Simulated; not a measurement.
# What HF and r²SCAN cost for CH5AlSSi

CH5AlSSi has 9 atoms, and is taken here as neutral and with spin multiplicity 1. A run at the r²SCAN-D4/def2-SVP level (93 basis functions) needed 5.1 s, on 2 threads of an Intel Xeon at 2.5 GHz (Skylake/Cascade Lake). Every run below took under ten seconds.

Neighbour distances include: Si–S 2.02 Å, Al–S 2.60 Å, Al–Si 2.55 Å, Al–C 2.01 Å. Single points, run with an electronic-structure code. Hardware for each run: 2 threads of an Intel Xeon at 2.5 GHz (Skylake/Cascade Lake).

| Method | Basis | Energy (hartree) | Wall time | Notes |
| --- | --- | --- | --- | --- |
| r²SCAN-D4 | def2-SVP (93 functions) | −970.79569 | 5.1 s | no search from other starts |
| HF | STO-3G (37 functions) | −958.06454 | 1.2 s |  |

No cost ratio is given, since the runs differ in settings.

The r²SCAN-D4/def2-SVP run was launched with `dft run input.yaml --threads 2 --pin off --max-ram 4350MiB --events-out events.jsonl --progress --plain --runs-dir runs`.

Times are wall-clock times, each measured once on a host shared with other jobs, which makes it rough. The times of the program are those of a development build of December 2026. Unless noted, its times include a search for a lower state from other starts. The results hold for the settings shown, and need not be converged.
